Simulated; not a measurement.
# TiAl46N48: results and run times by method

The system is a supercell of composition TiAl46N48 with a charge of −1 per cell. A run at the r²SCAN level (95 atoms, 1×1×1 shifted k mesh) needed 4.7 s, on one NVIDIA H100 GPU and 4 threads of an AMD EPYC 7R13 (Zen 3). Every run below took under ten seconds.

Cell: 95 atoms, edges of 10.842, 10.842 and 10.035 Å, angles of 90°, 90° and 120°, 10.75 Å³ per atom. Single points with forces, run with an electronic-structure code. Settings: a 1×1×1 shifted k mesh; spin-polarised; total moment held. Hardware for each run: one NVIDIA H100 GPU and 4 threads of an AMD EPYC 7R13 (Zen 3).
- PBE (plane waves to 420 eV with PAW (an earlier set); started from an earlier run): 3.4 s; gap 0.01 eV, largest force 0.046 eV/Å, net moment 1.00 μB
- r²SCAN (plane waves to 500 eV with PAW (an earlier set)): 4.7 s; gap 0.02 eV, largest force 0.175 eV/Å, net moment 1.00 μB

No ratio is drawn from the two times, since the runs differ in settings.

Times are wall-clock times, each measured once on a shared host, where other jobs can slow it. Other jobs may have used the GPU too. The program was a development build of December 2026, and later builds may differ in speed. With spin, its times can include a search for a lower state. Gaps lie between the cell's highest filled and lowest empty level on the k mesh. Some runs may not have reached the lowest state. The results hold for the settings shown, and need not be converged.
